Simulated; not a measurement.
# What PBEsol and HSE06 cost for Mg32AgS32

The system is a supercell of composition Mg32AgS32 with a charge of +1 per cell. A run at the HSE06 level (65 atoms, 1×1×1 shifted k mesh) took 30 s, on one NVIDIA GB300 GPU and 8 threads of an Arm Neoverse V2. Every run below took under a minute.

Cell: 65 atoms, edges of 11.303 Å, angles of 90°, 22.22 Å³ per atom. Single point with forces, populations and analysis of states, run with an electronic-structure code. Settings: plane waves to 420 eV with PAW; a 1×1×1 shifted k mesh; no spin polarisation; symmetry off. HSE06 took 30 s on one NVIDIA GB300 GPU and 8 threads of an Arm Neoverse V2. Result: gap 4.61 eV, largest force 0.097 eV/Å.

Starting cell: 65 atoms, edges of 11.303 Å, angles of 90°, 22.22 Å³ per atom. Its atoms' positions may differ from those above. Relaxation of the atoms, computed with an electronic-structure code. Further output: populations. Settings: plane waves to 420 eV with PAW; a 1×1×1 shifted k mesh; no spin polarisation; symmetry off. PBEsol took 5.9 s on one NVIDIA GB300 GPU and 8 threads of an Arm Neoverse V2. Result: gap 3.35 eV.

The HSE06 run was launched with `dft run in.yaml --threads 8 --pin off --max-ram 118750MiB --runs-dir r --events-out ev --progress --plain --backend cuda --devices 0,`.

Times are wall-clock times, each measured once on a shared host, where other jobs can slow it. Other jobs may have used the GPU too. The times of the program are those of a development build of December 2026. Gaps lie between the cell's highest filled and lowest empty level on the k mesh. The results hold for the settings shown, and need not be converged.
